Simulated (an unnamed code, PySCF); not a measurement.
# Timings for C5H4Cl2O: r²SCAN, CCSD(T) and more

C5H4Cl2O (SMILES C=CC(=CCl)C(=O)Cl) has 12 atoms, and is taken here as neutral and with spin multiplicity 1. A run at the CCSD(T)/def2-SVP level (140 basis functions) took 7.8 s in the unnamed code, on 4 threads of an Intel Xeon 6975P-C (Granite Rapids).

Neighbour distances: C–Cl 1.72 to 1.83 Å, C–O 1.19 Å, C–C 1.34 to 1.49 Å, C–H 1.09 Å. Single points, computed with the unnamed code. Each one ran with 4 threads of an Intel Xeon 6975P-C (Granite Rapids).

| Method | Basis | Energy (hartree) | Correlation energy (hartree) | Wall time | Notes |
| --- | --- | --- | --- | --- | --- |
| MP2 | def2-TZVPP (326 functions) | −1187.00773 | −1.39914 | 6.6 s | 16 frozen orbitals |
| CCSD(T) | def2-SVP (140 functions) | −1186.18990 | −1.20274 | 7.8 s | 16 frozen orbitals |

No ratio is drawn from the two times, since the runs differ in settings.

Another geometry was used too. Neighbour distances: C–Cl 1.70 to 1.79 Å, C–O 1.19 Å, C–C 1.33 to 1.47 Å, C–H 1.07 to 1.08 Å. NMR calculation with field gradients and a triplet excitation, computed with PySCF 2.14.0 (with in-house routines). Settings: pcSseg-1 (170 functions); density fitting; PBE0. Result: mean C shielding 39.8 ppm, mean H shielding 24.60 ppm, HOMO–LUMO gap 4.89 eV.

Another geometry was used too. Neighbour distances: C–Cl 1.70 to 1.77 Å, C–O 1.19 Å, C–C 1.33 to 1.47 Å, C–H 1.08 Å. Single point, run with the unnamed code. Settings: def2-SVP (140 functions); no search from other starts. r²SCAN-D4 took 1.0 s on 4 threads of an Intel Xeon 6975P-C (Granite Rapids). Result: energy −1187.82940 hartree.

The CCSD(T)/def2-SVP run was launched with `dft run input.yaml --threads 4 --pin off --max-ram 7830MiB --events-out events.jsonl --progress --plain --runs-dir runs`.

Times are wall-clock times, each measured once on a host shared with other jobs, which makes it rough. The unnamed code was a development build of December 2026, and later builds may differ in speed. Unless noted, its times include a search for a lower state from other starts. Results belong to these settings; their convergence is not shown here.
